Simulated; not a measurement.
# How long does CCSD(T) take for C2H7FSi2?

C2H7FSi2 has 12 atoms, and is taken here as neutral and with spin multiplicity 1. A run at the CCSD(T)/def2-TZVPP level (275 basis functions) needed 2.6 min, on 4 threads of an Arm Neoverse V2.

Neighbour distances include: Si–Si 2.54 Å, Si–C 1.85 to 1.95 Å, C–F 1.40 Å, Si–H 1.48 to 1.62 Å. Single points, run with an electronic-structure code. Each one ran with 4 threads of an Arm Neoverse V2.

| Method | Basis | Energy (hartree) | Correlation energy (hartree) | HOMO–LUMO gap (eV) | Dipole (D) | Wall time | Notes |
| --- | --- | --- | --- | --- | --- | --- | --- |
| PBE-D4 | def2-TZVPP (275 functions) | −758.79213 | – | 3.44 | 2.45 | 2.5 s | also forces |
| r²SCAN-D4 | def2-TZVPP (275 functions) | −759.14375 | – | 3.80 | 2.61 | 4.6 s | also forces |
| PBE0-D4 | def2-TZVPP (275 functions) | −758.85707 | – | 5.27 | – | 2.9 s |  |
| ωB97M-V | def2-TZVPP (275 functions) | −759.17160 | – | 9.15 | 2.59 | 11 s | also forces |
| ωB97X-V | def2-TZVPP (275 functions) | −759.13470 | – | 9.46 | – | 7.5 s |  |
| B2PLYP | def2-TZVPP (275 functions) | −758.90865 | – | – | – | 5.5 s | 13 frozen orbitals |
| MP2 | def2-QZVPP (521 functions) | −758.06126 | −0.90226 | – | – | 22 s | 13 frozen orbitals |
| CCSD(T) | def2-TZVPP (275 functions) | −758.06089 | −0.92753 | – | – | 2.6 min | 13 frozen orbitals |

At the same numerical settings on the same kind of machine, r²SCAN-D4/def2-TZVPP took about 1.9 times as long as PBE-D4/def2-TZVPP, and ωB97M-V/def2-TZVPP about 4.5 times. No ratio to PBE-D4/def2-TZVPP is drawn for the other higher levels, since the runs differ in settings.

The CCSD(T)/def2-TZVPP run was launched with `dft run in.yaml --threads 4 --pin off --events-out ev --progress --plain --max-ram 10444MiB`.

Times are wall-clock times, each measured once on a shared host, where other jobs can slow it. The times of the program are those of a development build of December 2026. Unless noted, its times include a search for a lower state from other starts. The results hold for the settings shown, and need not be converged.
